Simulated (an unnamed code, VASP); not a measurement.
W3Co: results and run times by method

The system is a crystal of composition W3Co. A run at the r²SCAN level (4 atoms, 7×7×7 k mesh) finished in 7.0 min in VASP, with 1 MPI rank on an Intel Xeon Platinum 8259CL (Cascade Lake).

Cell: 4 atoms, space group Pm-3m, edges of 3.881 Å, angles of 90°, 14.62 Å³ per atom. Single points with populations, computed with VASP 6.6.1. Settings: plane waves to 520 eV with PAW (Co, W_sv); a 7×7×7 k mesh; spin-polarised.

Method  Gap (eV)  Pressure (GPa)  Wall time  Hardware                                               Notes
PBE     none      4.5             2.3 min    1 MPI rank, Intel Xeon 6975P-C (Granite Rapids)
PBEsol  none      −4.6            4.2 min    1 MPI rank, Intel Xeon Platinum 8259CL (Cascade Lake)
r²SCAN  none      −0.3            7.0 min    1 MPI rank, Intel Xeon Platinum 8259CL (Cascade Lake)  also fields on a grid

No ratio to PBE is drawn for r²SCAN, since the runs differ in hardware and settings. The time of r²SCAN includes a first step with PBE, which took 96 s.

Starting cell: 4 atoms, space group Pm-3m, edges of 4.186 Å, angles of 90°, 18.34 Å³ per atom. Relaxation of cell and atoms, run with the unnamed code. Settings: plane waves to 500 eV with PAW; a 4×4×4 k mesh; no spin polarisation; r²SCAN. Result: relaxed volume 21.88 Å³/atom, no gap.

Each step of the r²SCAN (VASP) run was launched with:
    mpirun -np 1 vasp_std > vasp.out

Each time is the wall time of a single run on a shared host, where other jobs can slow it. Some runs may not have reached the lowest state. Results belong to these settings; their convergence is not shown here.
